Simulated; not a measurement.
# Zn3SeF4 at 3 levels of theory: results, times and hardware

Zn3SeF4 has 8 atoms, and is taken here with a charge of +1 and with spin multiplicity 2. A run at the PBE0-D4/def2-TZVP level (316 basis functions) finished in 22 s, on 4 threads of an Intel Xeon 6975P-C (Granite Rapids). Every run below took under a minute.

Neighbour distances: Zn–Se 2.39 to 2.41 Å, Zn–Zn 2.78 Å, Zn–F 1.75 to 2.02 Å. Single points, computed with an electronic-structure code. Settings: def2-TZVP (316 functions); unrestricted; no search from other starts. Each one ran with 4 threads of an Intel Xeon 6975P-C (Granite Rapids).
- PBE-D4 (started from an earlier run): 7.5 s; energy −8137.64368 hartree
- revPBE-D4 (started from an earlier run): 7.5 s; energy −8138.48362 hartree
- PBE0-D4: 22 s; energy −8137.74941 hartree

No ratio to PBE-D4 is drawn for PBE0-D4, since the runs differ in settings.

The PBE0-D4 run was launched with `dft run in.yaml --threads 4 --pin off --events-out ev --progress --plain --max-ram 8704MiB`.

Times are wall-clock times, each measured once on a shared host, where other jobs can slow it. The times of the program are those of a development build of December 2026. The results hold for the settings shown, and need not be converged.
